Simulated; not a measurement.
# The cost of calculations on B64N63H

The system is a supercell of composition B64N63H with a charge of +1 per cell. A run at the HSE06 level (128 atoms, 1×1×1 shifted k mesh) finished in 50 s, on one NVIDIA H100 GPU and 4 threads of an AMD EPYC 7R13 (Zen 3), building on an earlier run. Every run below took under a minute.

Cell: 128 atoms, edges of 9.953, 9.953 and 12.991 Å, angles of 90°, 90° and 120°, 8.71 Å³ per atom. Single points with forces, run with an electronic-structure code. Settings: spin-polarised; total moment held. Each run used one NVIDIA H100 GPU and 4 threads of an AMD EPYC 7R13 (Zen 3).

| Method | Basis | k mesh | Gap (eV) | Largest force (eV/Å) | Net moment (μB) | Wall time | Notes |
| --- | --- | --- | --- | --- | --- | --- | --- |
| PBE | PAW (an earlier set), 420 eV | 2×2×2 shifted | 1.02 | 0.067 | 1.00 | 23 s | started from an earlier run; also populations, field gradients and analysis of states |
| r²SCAN | PAW (an earlier set), 500 eV | 1×1×1 shifted | 1.66 | 0.363 | 1.00 | 4.0 s |  |
| HSE06 | PAW (an earlier set), 420 eV | 1×1×1 shifted | 2.23 | 0.438 | 1.00 | 50 s | started from an earlier run; also populations, field gradients and analysis of states |

No ratio to PBE is drawn for r²SCAN or HSE06, since the runs differ in settings.

Each time is the wall time of a single run on a shared host, where other jobs can slow it. Other jobs may have used the GPU too. The times of the program are those of a development build of December 2026. With spin, its times can include a search for a lower state. Gaps lie between the cell's highest filled and lowest empty level on the k mesh. The 1×1×1 mesh is coarse, and a denser one would cost more. The results hold for the settings shown, and need not be converged.
